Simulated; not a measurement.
# How long does r²SCAN take for BeI2?

The system is a periodic cell of composition BeI2. A relaxation of cell and atoms at the r²SCAN+rVV10 level (6 atoms, 4×4×6 k mesh) finished in 3.2 min, on 2 threads of an Arm Neoverse V2. Every run below took under five minutes.

Starting cell: 6 atoms, edges of 7.128, 7.128 and 6.201 Å, angles of 115.7°, 115.7° and 105.6°, 35.22 Å³ per atom. Relaxation of cell and atoms, computed with an electronic-structure code. Settings: plane waves to 500 eV with PAW; a 4×4×6 k mesh; no spin polarisation. r²SCAN+rVV10 took 3.2 min on 2 threads of an Arm Neoverse V2. Result: relaxed volume 33.96 Å³/atom, gap 4.24 eV.

Starting cell: 6 atoms, space group C2/c, edges of 5.612, 5.612 and 8.024 Å, angles of 109.9°, 109.9° and 90°, 36.93 Å³ per atom. Relaxation of cell and atoms, run with an electronic-structure code. Further output: fields on a grid. Settings: plane waves to 420 eV with PAW; a 4×4×4 k mesh; no spin polarisation. PBEsol took 2.6 min on 2 threads of an Arm Neoverse V2. Result: relaxed volume 35.22 Å³/atom, gap 3.97 eV.

The r²SCAN+rVV10 run was launched with `dft run input.yaml --threads 2 --pin off --max-ram 2211MiB --backend cpu --events-out ev --progress --plain --runs-dir out`.

Times are wall-clock times, each measured once on a host shared with other jobs, which makes it rough. The program was a development build of December 2026, and later builds may differ in speed. Gaps are read on the k mesh, which can miss the band edges. The results hold for the settings shown, and need not be converged.
